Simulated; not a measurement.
# CClO: results and run times by method

CClO (SMILES O=[C]Cl) has 3 atoms, and is taken here as neutral and with spin multiplicity 2. A run at the CCSD(T)/def2-TZVPP level (104 basis functions) took 12 s, on 1 thread of an Arm Neoverse V2. Every run below took under five minutes.

Neighbour distances at the start: C–Cl 1.77 Å, C–O 1.16 Å. Geometry optimisations, run with an electronic-structure code. Settings: def2-TZVPP (104 functions); unrestricted. Each one ran with 2 threads of an Intel Xeon at 2.5 GHz (Skylake/Cascade Lake).
- PBE-D4: 14 s; energy −573.23097 hartree, dipole 0.60 D
- r²SCAN-D4: 24 s; energy −573.44762 hartree, dipole 0.63 D
- B3LYP-D4: 22 s; energy −573.55046 hartree, dipole 0.54 D
- B2PLYP (7 frozen orbitals): 76 s; energy −573.32604 hartree
- MP2 (7 frozen orbitals): 32 s; energy −572.78688 hartree, correlation energy −0.54736 hartree

No ratio to PBE-D4 is drawn for the higher levels, because of different settings or possibly different numbers of steps.

Another geometry was used too. Neighbour distances: C–Cl 1.81 Å, C–O 1.16 Å. Single point, run with an electronic-structure code. Settings: def2-TZVPP (104 functions); unrestricted. CCSD(T) (7 frozen orbitals) took 12 s on 1 thread of an Arm Neoverse V2. Result: energy −572.83150 hartree, correlation energy −0.59170 hartree.

The CCSD(T) run was launched with `dft run input.yaml --threads 1 --pin off --max-ram 2610MiB --events-out events.jsonl --progress --plain --runs-dir runs`.

Each time is the wall time of a single run on a host shared with other jobs, which makes it rough. The program was a development build of December 2026, and later builds may differ in speed. Unless noted, its times include a search for a lower state from other starts. Results belong to these settings; their convergence is not shown here.
